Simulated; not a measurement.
How long does CCSD(T) take for C3H10Si2?

C3H10Si2 (SMILES C=C[SiH2][SiH2]C) has 15 atoms, and is taken here as neutral and with spin multiplicity 1. A run at the CCSD(T)/def2-TZVPP level (317 basis functions) needed 19 min, on 4 threads of an Arm Neoverse V1.

Neighbour distances include: Si–Si 2.34 Å, Si–C 1.86 to 1.88 Å, C–C 1.33 Å, Si–H 1.49 Å. Single points, computed with an electronic-structure code. Hardware for each run: 4 threads of an Arm Neoverse V1.

Method      Basis                       Energy (hartree)  Correlation energy (hartree)  HOMO–LUMO gap (eV)  Dipole (D)  Wall time  Notes
LDA         def2-TZVPP (317 functions)  −695.87657        –                             4.72                –           2.0 s
BLYP-D4     def2-TZVPP (317 functions)  −699.30949        –                             4.84                –           3.4 s
B97M-V      def2-TZVPP (317 functions)  −699.22341        –                             5.28                –           15 s
r²SCAN-D4   def2-TZVPP (317 functions)  −699.23690        –                             5.23                1.19        7.0 s      also forces
HSE06-D4    def2-TZVPP (317 functions)  −698.95642        –                             6.08                –           5.5 s
PBE0-D4     def2-TZVPP (317 functions)  −698.97832        –                             6.85                –           5.5 s
r²SCANh-D4  def2-TZVPP (317 functions)  −699.22985        –                             5.98                –           8.5 s
B2PLYP      def2-TZVPP (317 functions)  −699.00373        –                             –                   –           9.0 s      13 frozen orbitals
MP2         def2-QZVPP (611 functions)  −698.17166        −0.80589                      –                   –           67 s       13 frozen orbitals
RPA@PBE     def2-TZVPP (317 functions)  −698.63820        −1.35732                      –                   –           9.0 s      13 frozen orbitals
CCSD(T)     def2-TZVPP (317 functions)  −698.20339        −0.86092                      –                   –           19 min     13 frozen orbitals

With matching settings and hardware, B2PLYP/def2-TZVPP took about 4.5 times as long as LDA/def2-TZVPP, RPA@PBE/def2-TZVPP about 4.5 times and CCSD(T)/def2-TZVPP about 570 times. No ratio to LDA/def2-TZVPP is drawn for r²SCAN-D4/def2-TZVPP or MP2/def2-QZVPP, since the runs differ in settings.

The CCSD(T)/def2-TZVPP run was launched with:
    dft run in.yaml --threads 4 --pin off --events-out ev --progress --plain --max-ram 10444MiB

Each time is the wall time of a single run on a host shared with other jobs, which makes it rough. The times of the program are those of a development build of December 2026. Unless noted, its times include a search for a lower state from other starts. Results belong to these settings; their convergence is not shown here.
